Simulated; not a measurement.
Timings for PtGe3Si: PBE and r²SCAN

The system is a crystal of composition PtGe3Si. A run at the r²SCAN level (5 atoms, 12×12×4 k mesh) needed 1.7 min, on 1 thread of an Intel Xeon at 2.5 GHz (Skylake/Cascade Lake). Every run below took under five minutes.

Cell: 5 atoms, space group P3m1, edges of 4.058, 4.058 and 7.634 Å, angles of 90°, 90° and 120°, 21.77 Å³ per atom. Single points with forces and stress, computed with an electronic-structure code. Settings: a 12×12×4 k mesh; no spin polarisation. Hardware for each run: 1 thread of an Intel Xeon at 2.5 GHz (Skylake/Cascade Lake).

Method  Basis        Gap (eV)  Pressure (GPa)  Largest force (eV/Å)  Wall time  Notes
PBE     PAW, 420 eV  none      0.0             0.003                 4.7 min    also bands on a path, DOS, Bader charges, populations and fields on a grid
r²SCAN  PAW, 500 eV  none      −3.0            0.142                 1.7 min

No ratio is drawn from the two times, since the runs differ in settings.

The r²SCAN run was launched with:
    dft run input.yaml --threads 1 --pin off --max-ram 2560MiB --backend cpu --events-out ev --progress --plain --runs-dir out

Times are wall-clock times, each measured once on a host shared with other jobs, which makes it rough. The program was a development build of December 2026, and later builds may differ in speed. Results belong to these settings; their convergence is not shown here.
